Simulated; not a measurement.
# How long does CCSD(T) take for C2H6F2Si?

C2H6F2Si (SMILES CC(F)[SiH2]F) has 11 atoms, and is taken here as neutral and with spin multiplicity 1. A run at the CCSD(T)/def2-TZVPP level (250 basis functions) needed 2.2 min, on 4 threads of an Arm Neoverse V2. Every run below took under five minutes.

Neighbour distances include: Si–F 1.60 Å, Si–C 1.89 Å, C–F 1.40 Å, C–C 1.51 Å. Single points, run with an electronic-structure code. Hardware for each run: 4 threads of an Arm Neoverse V2.

| Method | Basis | Energy (hartree) | Correlation energy (hartree) | HOMO–LUMO gap (eV) | Dipole (D) | Wall time | Notes |
| --- | --- | --- | --- | --- | --- | --- | --- |
| PBE-D4 | def2-TZVPP (250 functions) | −568.73734 | – | 6.18 | 2.08 | 2.0 s | also forces |
| r²SCAN-D4 | def2-TZVPP (250 functions) | −569.02977 | – | 6.94 | 2.16 | 3.9 s | also forces |
| PBE0-D4 | def2-TZVPP (250 functions) | −568.77975 | – | 8.55 | – | 2.3 s |  |
| ωB97M-V | def2-TZVPP (250 functions) | −569.06988 | – | 12.53 | 2.21 | 9.0 s | also forces |
| ωB97X-V | def2-TZVPP (250 functions) | −569.05308 | – | 13.00 | – | 6.0 s |  |
| B2PLYP | def2-TZVPP (250 functions) | −568.88591 | – | – | – | 4.2 s | 9 frozen orbitals |
| MP2 | def2-QZVPP (478 functions) | −568.29978 | −1.04754 | – | – | 16 s | 9 frozen orbitals |
| CCSD(T) | def2-TZVPP (250 functions) | −568.26797 | −1.03795 | – | – | 2.2 min | 9 frozen orbitals |

At the same numerical settings on the same kind of machine, r²SCAN-D4/def2-TZVPP took about 1.9 times as long as PBE-D4/def2-TZVPP, and ωB97M-V/def2-TZVPP about 4.4 times. No ratio to PBE-D4/def2-TZVPP is drawn for the other higher levels, since the runs differ in settings.

The CCSD(T)/def2-TZVPP run was launched with `dft run in.yaml --threads 4 --pin off --events-out ev --progress --plain --max-ram 10444MiB`.

Times are wall-clock times, each measured once on a host shared with other jobs, which makes it rough. The times of the program are those of a development build of December 2026. Unless noted, its times include a search for a lower state from other starts. Results belong to these settings; their convergence is not shown here.
